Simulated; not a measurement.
# The cost of calculations on CH5Al2

CH5Al2 has 8 atoms, and is taken here as neutral and with spin multiplicity 2. A run at the CCSD(T)/def2-TZVPP level (185 basis functions) finished in 6.1 min, on 2 threads of an Arm Neoverse V2. Every run below took under ten minutes.

Neighbour distances: Al–Al 2.48 Å, Al–C 1.93 Å, Al–H 1.58 to 1.71 Å, C–H 1.09 Å. Single points, run with an electronic-structure code. Settings: def2-TZVPP (185 functions); unrestricted. Each run used 2 threads of an Arm Neoverse V2.
- PBE-D4: 4.5 s; energy −525.56197 hartree
- r²SCAN-D4: 12 s; energy −525.81646 hartree
- B3LYP-D4: 4.5 s; energy −525.95773 hartree
- PBE0-D4: 4.8 s; energy −525.61668 hartree
- ωB97M-V: 15 s; energy −525.82371 hartree
- CCSD(T) (11 frozen orbitals): 6.1 min; energy −524.92544 hartree, correlation energy −0.36921 hartree

No ratio to PBE-D4 is drawn for the higher levels, because of different settings or searches for a lower state.

The CCSD(T) run was launched with `dft run in.yaml --threads 2 --pin off --events-out ev --progress --plain --max-ram 4352MiB`.

Each time is the wall time of a single run on a shared host, where other jobs can slow it. The times of the program are those of a development build of December 2026. Unless noted, its times include a search for a lower state from other starts. The results hold for the settings shown, and need not be converged.
